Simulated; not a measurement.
# What PBE and CCSD(T) cost for C2H7GaSn

C2H7GaSn has 11 atoms, and is taken here with a charge of +1 and with spin multiplicity 2. A run at the CCSD(T)/def2-TZVPP level (258 basis functions) needed 40 s, on one NVIDIA H100 GPU and 2 threads of an AMD EPYC 7R13 (Zen 3).

Neighbour distances include: Sn–C 2.13 Å, Ga–C 1.96 Å, C–C 1.34 Å, Sn–H 1.71 Å. Single points, run with an electronic-structure code. Settings: unrestricted; core potential.

| Method | Basis | Energy (hartree) | Correlation energy (hartree) | Wall time | Hardware | Notes |
| --- | --- | --- | --- | --- | --- | --- |
| PBE-D4 | def2-TZVPP (258 functions) | −2218.79405 | – | 18 s | 2 threads, AMD EPYC 7R13 (Zen 3) |  |
| r²SCAN-D4 | def2-TZVPP (258 functions) | −2219.22024 | – | 29 s | 2 threads, AMD EPYC 7R13 (Zen 3) |  |
| B3LYP-D4 | def2-TZVPP (258 functions) | −2219.34323 | – | 21 s | 2 threads, AMD EPYC 7R13 (Zen 3) |  |
| PBE0-D4 | def2-TZVPP (258 functions) | −2218.85152 | – | 28 s | 2 threads, AMD EPYC 7R13 (Zen 3) |  |
| ωB97M-V | def2-TZVPP (258 functions) | −2218.98484 | – | 61 s | 2 threads, AMD EPYC 7R13 (Zen 3) |  |
| B2PLYP | def2-TZVPP (258 functions) | −2218.53933 | – | 64 s | 2 threads, AMD EPYC 7R13 (Zen 3) | 15 frozen orbitals |
| MP2 | def2-QZVPP (495 functions) | −2217.43217 | −1.32272 | 17 s | 1 × NVIDIA H100 + 2 threads, AMD EPYC 7R13 (Zen 3) | 15 frozen orbitals |
| CCSD(T) | def2-TZVPP (258 functions) | −2216.98579 | −0.92303 | 40 s | 1 × NVIDIA H100 + 2 threads, AMD EPYC 7R13 (Zen 3) | 15 frozen orbitals |

No ratio to PBE-D4/def2-TZVPP is drawn for the higher levels, because of different hardware or settings or searches for a lower state.

The CCSD(T)/def2-TZVPP run was launched with `dft run in.yaml --threads 2 --pin off --events-out ev --progress --plain --max-ram 32768MiB --backend cuda --devices 0, --max-vram 18GiB`.

Each time is the wall time of a single run on a host shared with other jobs, which makes it rough. Other jobs may have used the GPU too. The program was a development build of December 2026, and later builds may differ in speed. Unless noted, its times include a search for a lower state from other starts. The results hold for the settings shown, and need not be converged.
